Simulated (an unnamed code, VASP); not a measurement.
# What PBE and HSE06 cost for CmN

The system is a crystal of composition CmN. A run at the HSE06 level (2 atoms, 8×8×8 k mesh) needed 2.7 min in the unnamed code, on 2 threads of an Intel Xeon Platinum 8488C (Sapphire Rapids), building on an earlier run.

Cell: 2 atoms, space group Pm-3m, edges of 3.111 Å, angles of 90°, 15.05 Å³ per atom. Single points with forces, stress and populations, computed with the unnamed code. Settings: plane waves to 420 eV with PAW. Each one ran with 2 threads of an Intel Xeon Platinum 8488C (Sapphire Rapids).

| Method | k mesh | Gap (eV) | Pressure (GPa) | Net moment (μB) | Wall time | Notes |
| --- | --- | --- | --- | --- | --- | --- |
| PBE+U | 10×10×10 | none | −4.7 | – | 5.8 s | U = 4 eV on Cm; no spin polarisation |
| HSE06 | 8×8×8 | none | −6.0 | 7.00 | 2.7 min | spin-polarised; started from an earlier run; also fields on a grid |

No cost ratio is given, since the runs differ in settings.

Another cell: 2 atoms, space group Pm-3m, edges of 3.055 Å, angles of 90°, 14.26 Å³ per atom. Single points with populations and fields on a grid, run with VASP 6.6.1. Settings: spin-polarised. Hardware for each run: 1 MPI rank on an Intel Xeon.

| Method | Basis | k mesh | Gap (eV) | Pressure (GPa) | Net moment (μB) |
| --- | --- | --- | --- | --- | --- |
| PBEsol | PAW (Cm, N), 600 eV | 10×10×10 | none | −6.3 | 6.98 |
| r²SCAN | PAW (Cm, N), 800 eV | 6×6×6 shifted | 0.12 | 1.4 | 7.00 |

The HSE06 run was launched with `dft run input.yaml --threads 2 --pin off --max-ram 3072MiB --backend cpu --events-out ev --progress --plain --runs-dir out`.

Each time is the wall time of a single run on a host shared with other jobs, which makes it rough. The times of the unnamed code are those of a development build of December 2026. With spin, its times can include a search for a lower state. Gaps are read on the k mesh, which can miss the band edges. Some runs may not have reached the lowest state. The results hold for the settings shown, and need not be converged.
